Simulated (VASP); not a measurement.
# Timings for CmPt3: PBE, r²SCAN and more

The system is a crystal of composition CmPt3. A run at the r²SCAN level (8 atoms, 8×8×4 k mesh) finished in 1.8 h in VASP, with 1 MPI rank on an AMD EPYC (Zen 5).

Cell: 8 atoms, space group Pm-3m, edges of 5.896, 5.896 and 8.338 Å, angles of 45°, 45° and 60°, 18.11 Å³ per atom. Single points with populations, computed with VASP 6.6.1. Settings: an 8×8×4 k mesh; spin-polarised. Each run used 1 MPI rank on an AMD EPYC (Zen 5).

| Method | Basis | Gap (eV) | Pressure (GPa) | Wall time | Notes |
| --- | --- | --- | --- | --- | --- |
| LDA | PAW (Cm, Pt), 500 eV | none | −12.4 | 37 min |  |
| PBE | PAW (Cm, Pt), 500 eV | none | −6.6 | 63 min |  |
| r²SCAN | PAW (Cm, Pt), 800 eV | none | −4.0 | 1.8 h | also fields on a grid |

No ratio to PBE is drawn for r²SCAN, since the runs differ in settings. The time of r²SCAN includes a first step with PBE, which took 50 min.

Each step of the r²SCAN run was launched with `mpirun -np 1 vasp_std > vasp.out`.

Each time is the wall time of a single run on a shared host, where other jobs can slow it. Some runs may not have reached the lowest state. Results belong to these settings; their convergence is not shown here.
